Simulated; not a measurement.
# How long does r²SCAN take for C4H8FNS?

C4H8FNS (SMILES N=CCCSCF) has 15 atoms, and is taken here as neutral and with spin multiplicity 1. A run at the r²SCAN-D4/def2-SVP level (142 basis functions) finished in 2.0 s, on 4 threads of an Arm Neoverse V1.

Neighbour distances include: C–S 1.81 to 1.83 Å, C–F 1.36 Å, C–N 1.25 Å, C–C 1.50 to 1.52 Å. Single points, run with an electronic-structure code. Each one ran with 4 threads of an Arm Neoverse V1.
- r²SCAN-D4 (def2-SVP, 142 functions; no search from other starts): 2.0 s; energy −709.43498 hartree
- HF (STO-3G, 47 functions): 0.20 s; energy −699.19131 hartree

No ratio is drawn from the two times, since the runs differ in settings.

The r²SCAN-D4/def2-SVP run was launched with `dft run input.yaml --threads 4 --pin off --max-ram 7830MiB --events-out events.jsonl --progress --plain --runs-dir runs`.

Each time is the wall time of a single run on a shared host, where other jobs can slow it. The program was a development build of December 2026, and later builds may differ in speed. Unless noted, its times include a search for a lower state from other starts. The results hold for the settings shown, and need not be converged.
